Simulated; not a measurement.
# What PBE and RPA@PBE cost for C7H5MoNO2S

C7H5MoNO2S has 17 atoms, and is taken here as neutral and with spin multiplicity 3, which need not be its ground state. A run at the RPA@PBE/def2-TZVP level (417 basis functions) took 9.5 s, on one NVIDIA H100 GPU and 2 threads of an AMD EPYC 7R13 (Zen 3), building on an earlier run. Every run below took under a minute.

Neighbour distances include: Mo–N 1.90 Å, Mo–C 1.97 to 2.42 Å, N–S 1.58 Å, C–O 1.17 Å. Single points, run with an electronic-structure code. Settings: unrestricted; no search from other starts.

| Method | Basis | Energy (hartree) | Correlation energy (hartree) | Wall time | Hardware | Notes |
| --- | --- | --- | --- | --- | --- | --- |
| PBE-D4 | def2-TZVP (417 functions) | −940.95556 | – | 4.4 s | 1 × NVIDIA H100 + 2 threads, AMD EPYC 7R13 (Zen 3) | density fitting; core potential; started from an earlier run |
| revPBE-D4 | def2-TZVP (417 functions) | −941.54296 | – | 4.8 s | 1 × NVIDIA H100 + 2 threads, AMD EPYC 7R13 (Zen 3) | density fitting; core potential; started from an earlier run |
| r²SCAN-D4 | def2-TZVP (417 functions) | −941.37955 | – | 7.5 s | 1 × NVIDIA H100 + 2 threads, AMD EPYC 7R13 (Zen 3) | density fitting; core potential; started from an earlier run |
| HF | STO-3G (91 functions) | −4795.30432 | – | 12 s | 2 threads, AMD EPYC 7R13 (Zen 3) |  |
| CAM-B3LYP-D4 | def2-TZVP (417 functions) | −941.33157 | – | 6.0 s | 1 × NVIDIA H100 + 2 threads, AMD EPYC 7R13 (Zen 3) | density fitting; core potential; started from an earlier run |
| PBE0-D4 | def2-TZVP (417 functions) | −940.92039 | – | 6.0 s | 1 × NVIDIA H100 + 2 threads, AMD EPYC 7R13 (Zen 3) | density fitting; core potential; started from an earlier run |
| PBE-QIDH | def2-TZVP (417 functions) | −940.63894 | – | 6.5 s | 1 × NVIDIA H100 + 2 threads, AMD EPYC 7R13 (Zen 3) | 15 frozen orbitals; density fitting; core potential; started from an earlier run |
| RPA@PBE | def2-TZVP (417 functions) | −940.83454 | −3.61217 | 9.5 s | 1 × NVIDIA H100 + 2 threads, AMD EPYC 7R13 (Zen 3) | 15 frozen orbitals; core potential; started from an earlier run |

No ratio to PBE-D4/def2-TZVP is drawn for the higher levels, because of different settings or a start from an earlier run. ⟨S²⟩ of the unrestricted determinant reaches 2.69, against 2.00 for a pure spin state. A busy host probably lengthened the run of PBE0-D4/def2-TZVP.

The RPA@PBE/def2-TZVP run was launched with `dft run in.yaml --threads 2 --pin off --events-out ev --progress --plain --max-ram 22528MiB --backend cuda --devices 0, --max-vram 18GiB`.

Times are wall-clock times, each measured once on a host shared with other jobs, which makes it rough. Other jobs may have used the GPU too. The program was a development build of December 2026, and later builds may differ in speed. Results belong to these settings; their convergence is not shown here.
